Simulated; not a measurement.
# CH4ClNOSi at 11 levels of theory: results, times and hardware

CH4ClNOSi (SMILES N=C(Cl)O[SiH3]) has 9 atoms, and is taken here as neutral and with spin multiplicity 1. A run at the CCSD(T)/def2-TZVPP level (233 basis functions) needed 1.9 min, on 4 threads of an Arm Neoverse V1. Every run below took under five minutes.

Neighbour distances include: C–Cl 1.74 Å, Si–O 1.70 Å, C–O 1.32 Å, C–N 1.25 Å. Single points, run with an electronic-structure code. Hardware for each run: 4 threads of an Arm Neoverse V1.

| Method | Basis | Energy (hartree) | Correlation energy (hartree) | HOMO–LUMO gap (eV) | Dipole (D) | Wall time | Notes |
| --- | --- | --- | --- | --- | --- | --- | --- |
| LDA | def2-TZVPP (233 functions) | −916.31188 | – | 5.78 | – | 1.3 s |  |
| BLYP-D4 | def2-TZVPP (233 functions) | −920.27197 | – | 5.91 | – | 2.7 s |  |
| B97M-V | def2-TZVPP (233 functions) | −920.07673 | – | 6.74 | – | 9.5 s |  |
| r²SCAN-D4 | def2-TZVPP (233 functions) | −920.15863 | – | 6.49 | 0.48 | 6.0 s | also forces |
| CAM-B3LYP-D4 | def2-TZVPP (233 functions) | −920.26069 | – | 10.88 | – | 5.5 s |  |
| HSE06-D4 | def2-TZVPP (233 functions) | −919.81989 | – | 7.67 | – | 4.6 s |  |
| PBE0-D4 | def2-TZVPP (233 functions) | −919.84281 | – | 8.46 | – | 4.9 s |  |
| PBE-QIDH | def2-TZVPP (233 functions) | −919.64281 | – | – | – | 6.0 s | 13 frozen orbitals |
| MP2 | def2-QZVPP (431 functions) | −919.07149 | −0.97708 | – | – | 29 s | 13 frozen orbitals |
| RPA@PBE | def2-TZVPP (233 functions) | −919.46393 | −1.46772 | – | – | 4.4 s | 13 frozen orbitals |
| CCSD(T) | def2-TZVPP (233 functions) | −919.04839 | −0.98372 | – | – | 1.9 min | 13 frozen orbitals |

On like hardware and at like settings, PBE-QIDH/def2-TZVPP took about 4.6 times as long as LDA/def2-TZVPP, RPA@PBE/def2-TZVPP about 3.4 times and CCSD(T)/def2-TZVPP about 90 times. No ratio to LDA/def2-TZVPP is drawn for r²SCAN-D4/def2-TZVPP or MP2/def2-QZVPP, since the runs differ in settings.

The CCSD(T)/def2-TZVPP run was launched with `dft run in.yaml --threads 4 --pin off --events-out ev --progress --plain --max-ram 10444MiB`.

Each time is the wall time of a single run on a host shared with other jobs, which makes it rough. The program was a development build of December 2026, and later builds may differ in speed. Unless noted, its times include a search for a lower state from other starts. Results belong to these settings; their convergence is not shown here.
